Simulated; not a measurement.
# Timings for CH4FSi2: HF and r²SCAN

CH4FSi2 has 8 atoms, and is taken here with a charge of +1 and with spin multiplicity 1. A run at the r²SCAN-D4/def2-SVP level (84 basis functions) needed 1.6 s, on 2 threads of an Arm Neoverse V1.

Neighbour distances: Si–F 1.60 Å, Si–C 1.85 to 1.99 Å, Si–H 1.45 Å, C–H 1.09 to 1.10 Å. Single points, run with an electronic-structure code. Each one ran with 2 threads of an Arm Neoverse V1.
- r²SCAN-D4 (def2-SVP, 84 functions; no search from other starts): 1.6 s; energy −718.63736 hartree
- HF (STO-3G, 32 functions): 0.17 s; energy −708.79348 hartree

No ratio is drawn from the two times, since the runs differ in settings.

The r²SCAN-D4/def2-SVP run was launched with `dft run input.yaml --threads 2 --pin off --max-ram 4350MiB --events-out events.jsonl --progress --plain --runs-dir runs`.

Times are wall-clock times, each measured once on a shared host, where other jobs can slow it. The program was a development build of December 2026, and later builds may differ in speed. Unless noted, its times include a search for a lower state from other starts. The results hold for the settings shown, and need not be converged.
